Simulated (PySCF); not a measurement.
# C6H12O2 at 2 levels of theory: results, times and hardware

C6H12O2 (SMILES CCCC(C=O)OC) has 20 atoms, and is taken here as neutral and with spin multiplicity 1. An NMR calculation at the PBE0/pcSseg-1 level (196 basis functions) needed 16 s in PySCF, on 1 thread of an AMD EPYC 9R45 (Zen 5). Every run below took under a minute.

Neighbour distances: C–O 1.20 to 1.41 Å, C–C 1.51 to 1.54 Å, C–H 1.09 to 1.11 Å. NMR calculations, computed with PySCF 2.14.0 (with in-house routines). Settings: pcSseg-1 (196 functions); density fitting. Each run used 1 thread of an AMD EPYC 9R45 (Zen 5).

| Method | Mean C shielding (ppm) | Mean H shielding (ppm) | HOMO–LUMO gap (eV) | Wall time | Notes |
| --- | --- | --- | --- | --- | --- |
| KT2 | 113.2 | 28.82 | 3.78 | 14 s | continuum solvent, dichloromethane |
| PBE0 | 113.4 | 29.02 | 6.29 | 16 s | also field gradients |

No ratio is drawn from the two times, since the runs differ in settings.

Each time is the wall time of a single run on a host shared with other jobs, which makes it rough. Results belong to these settings; their convergence is not shown here.
